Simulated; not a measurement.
# CH4CaFN at 2 levels of theory: results, times and hardware

CH4CaFN has 8 atoms, and is taken here as neutral and with spin multiplicity 1. A run at the r²SCAN-D4/def2-SVP level (86 basis functions) finished in 1.8 s, on 2 threads of an Arm Neoverse V1. Every run below took under ten seconds.

Neighbour distances include: Ca–F 1.86 Å, Ca–N 2.34 Å, Ca–C 2.75 Å, C–N 1.26 Å. Single points, run with an electronic-structure code. Each run used 2 threads of an Arm Neoverse V1.

| Method | Basis | Energy (hartree) | Wall time | Notes |
| --- | --- | --- | --- | --- |
| r²SCAN-D4 | def2-SVP (86 functions) | −872.32856 | 1.8 s | no search from other starts |
| HF | STO-3G (32 functions) | −861.24441 | 0.16 s |  |

No cost ratio is given, since the runs differ in settings.

The r²SCAN-D4/def2-SVP run was launched with `dft run input.yaml --threads 2 --pin off --max-ram 4350MiB --events-out events.jsonl --progress --plain --runs-dir runs`.

Times are wall-clock times, each measured once on a shared host, where other jobs can slow it. The times of the program are those of a development build of December 2026. Unless noted, its times include a search for a lower state from other starts. The results hold for the settings shown, and need not be converged.
